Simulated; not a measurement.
# Timings for C3H9ClSn: HF and r²SCAN

C3H9ClSn (SMILES CC(Cl)[CH2][SnH3]) has 14 atoms, and is taken here as neutral and with spin multiplicity 1. A run at the r²SCAN-D4/def2-SVP level (131 basis functions) needed 3.3 s, on 2 threads of an Arm Neoverse V1. Every run below took under ten seconds.

Neighbour distances include: Sn–C 2.17 Å, C–Cl 1.78 Å, C–C 1.51 to 1.52 Å, Sn–H 1.65 to 1.66 Å. Single points, computed with an electronic-structure code. Each one ran with 2 threads of an Arm Neoverse V1.
- r²SCAN-D4 (def2-SVP, 131 functions; no search from other starts; core potential): 3.3 s; energy −793.94294 hartree
- HF (STO-3G, 60 functions): 0.64 s; energy −6535.36555 hartree

No ratio is drawn from the two times, since the runs differ in settings.

The r²SCAN-D4/def2-SVP run was launched with `dft run input.yaml --threads 2 --pin off --max-ram 4350MiB --events-out events.jsonl --progress --plain --runs-dir runs`.

Times are wall-clock times, each measured once on a shared host, where other jobs can slow it. The program was a development build of December 2026, and later builds may differ in speed. Unless noted, its times include a search for a lower state from other starts. The results hold for the settings shown, and need not be converged.
